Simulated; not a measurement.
# SnGeTe3 at 2 levels of theory: results, times and hardware

The system is a crystal of composition SnGeTe3. A run at the r²SCAN level (5 atoms, 12×12×4 k mesh) finished in 2.3 min, on 1 thread of an Intel Xeon at 2.5 GHz (Skylake/Cascade Lake). Every run below took under ten minutes.

Cell: 5 atoms, space group P3m1, edges of 4.191, 4.191 and 10.096 Å, angles of 90°, 90° and 120°, 30.72 Å³ per atom. Single points with forces and stress, computed with an electronic-structure code. Settings: a 12×12×4 k mesh; no spin polarisation. Each run used 1 thread of an Intel Xeon at 2.5 GHz (Skylake/Cascade Lake).
- PBE (plane waves to 420 eV with PAW; also bands on a path, DOS, Bader charges and populations): 5.9 min; no gap, pressure 0.0 GPa, largest force 0.009 eV/Å
- r²SCAN (plane waves to 500 eV with PAW): 2.3 min; no gap, pressure −1.0 GPa, largest force 0.298 eV/Å

No cost ratio is given, since the runs differ in settings.

The r²SCAN run was launched with `dft run input.yaml --threads 1 --pin off --max-ram 2560MiB --backend cpu --events-out ev --progress --plain --runs-dir out`.

Times are wall-clock times, each measured once on a shared host, where other jobs can slow it. The program was a development build of December 2026, and later builds may differ in speed. The results hold for the settings shown, and need not be converged.
